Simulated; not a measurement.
# Mg2Cl2 at 10 levels of theory: results, times and hardware

Mg2Cl2 has 4 atoms, and is taken here with a charge of +1 and with spin multiplicity 2. A run at the CCSD(T)/def2-TZVPP level (148 basis functions) took 1.9 min, on 4 threads of an Arm Neoverse V1, building on an earlier run. Every run below took under five minutes.

Neighbour distances: Mg–Cl 2.34 Å, Mg–Mg 3.23 Å. Single points, run with an electronic-structure code. Settings: unrestricted; no search from other starts. Hardware for each run: 4 threads of an Arm Neoverse V1.

| Method | Basis | Energy (hartree) | Correlation energy (hartree) | Wall time | Notes |
| --- | --- | --- | --- | --- | --- |
| PBE-D4 | def2-TZVP (138 functions) | −1319.87400 | – | 2.4 s | started from an earlier run; also forces |
| revPBE-D4 | def2-TZVP (138 functions) | −1320.24302 | – | 1.9 s | started from an earlier run |
| r²SCAN-D4 | def2-TZVP (138 functions) | −1320.38772 | – | 6.0 s | started from an earlier run |
| HF | STO-3G (36 functions) | −1303.48324 | – | 0.20 s |  |
| B3LYP-D4 | def2-TZVP (138 functions) | −1320.56648 | – | 2.7 s | started from an earlier run |
| HSE06-D4 | def2-TZVP (138 functions) | −1319.95717 | – | 3.0 s | started from an earlier run |
| PBE0-D4 | def2-TZVP (138 functions) | −1319.98236 | – | 2.7 s | started from an earlier run |
| MP2 | def2-TZVP (138 functions) | −1318.91508 | −0.73678 | 1.9 s | 12 frozen orbitals; started from an earlier run |
| RPA@PBE | def2-TZVP (138 functions) | −1319.32604 | −1.18454 | 3.2 s | 12 frozen orbitals; started from an earlier run |
| CCSD(T) | def2-TZVPP (148 functions) | −1318.98963 | −0.81118 | 1.9 min | 12 frozen orbitals; started from an earlier run |

No ratio to PBE-D4/def2-TZVP is drawn for the higher levels, since the runs differ in settings. The T1 diagnostic reaches 0.050, so coupled cluster is less dependable here than usual.

The CCSD(T)/def2-TZVPP run was launched with `dft run in.yaml --threads 4 --pin off --events-out ev --progress --plain --max-ram 3916MiB`.

Each time is the wall time of a single run on a shared host, where other jobs can slow it. The program was a development build of December 2026, and later builds may differ in speed. The results hold for the settings shown, and need not be converged.
